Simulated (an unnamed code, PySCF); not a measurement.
# Timings for C2H5BrMg: ωB97X-V

C2H5BrMg (SMILES C[CH2][Mg][Br]) has 9 atoms, and is taken here as neutral and with spin multiplicity 3, which need not be its ground state. A run at the ωB97X-V/6-31G* level (88 basis functions) finished in 56 s in the unnamed code, on 4 threads of an Intel Xeon Platinum 8175M (Skylake).

Neighbour distances: Mg–Br 2.35 Å, Mg–C 2.09 Å, C–C 1.53 Å, C–H 1.09 to 1.10 Å. Single point, computed with PySCF 2.14.0. Settings: def2-SVP (103 functions); unrestricted HF. Result: energy −2850.15779 hartree, dipole 8.16 D.

Another geometry was used too. Neighbour distances: Mg–Br 2.25 Å, Mg–C 2.00 Å, C–C 1.47 Å, C–H 1.05 Å. The geometry need not be a minimum. Single point with forces, run with the unnamed code. Settings: 6-31G* (88 functions); restricted open-shell. ωB97X-V took 56 s on 4 threads of an Intel Xeon Platinum 8175M (Skylake). Result: energy −2852.72447 hartree, dipole 7.68 D.

The ωB97X-V/6-31G* run was launched with `dft run in.yaml --threads 4 --pin off --events-out ev --progress --plain --max-ram 10444MiB`.

Times are wall-clock times, each measured once on a shared host, where other jobs can slow it. The times of the unnamed code are those of a development build of December 2026. Unless noted, its times include a search for a lower state from other starts. The results hold for the settings shown, and need not be converged.
